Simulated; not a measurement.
# How long does HSE06 take for AuAl32N32?

The system is a supercell of composition AuAl32N32 with a charge of +1 per cell. A run at the HSE06 level (65 atoms, 1×1×1 shifted k mesh) finished in 9.0 s, on one NVIDIA GB200 GPU and 8 threads of an Arm Neoverse V2.

Cell: 65 atoms, edges of 8.755 Å, angles of 90°, 10.33 Å³ per atom. Single point with forces, populations and analysis of states, run with an electronic-structure code. Settings: plane waves to 420 eV with PAW; a 1×1×1 shifted k mesh; no spin polarisation; symmetry off. HSE06 took 9.0 s on one NVIDIA GB200 GPU and 8 threads of an Arm Neoverse V2. Result: gap 4.24 eV, largest force 0.246 eV/Å.

Starting cell: 65 atoms, edges of 8.755 Å, angles of 90°, 10.33 Å³ per atom. Its atoms' positions may differ from those above. Relaxation of the atoms, run with an electronic-structure code. Further output: populations. Settings: plane waves to 420 eV with PAW; a 1×1×1 shifted k mesh; no spin polarisation; symmetry off. PBEsol took 12 s on one NVIDIA GB200 GPU and 8 threads of an Arm Neoverse V2. Result: gap 3.07 eV.

The HSE06 run was launched with `dft run in.yaml --threads 8 --pin off --max-ram 118750MiB --runs-dir r --events-out ev --progress --plain --backend cuda --devices 0, --max-vram 170GiB`.

Times are wall-clock times, each measured once on a shared host, where other jobs can slow it. Other jobs may have used the GPU too. The program was a development build of December 2026, and later builds may differ in speed. Gaps lie between the cell's highest filled and lowest empty level on the k mesh. The 1×1×1 mesh is coarse, and a denser one would cost more. Results belong to these settings; their convergence is not shown here.
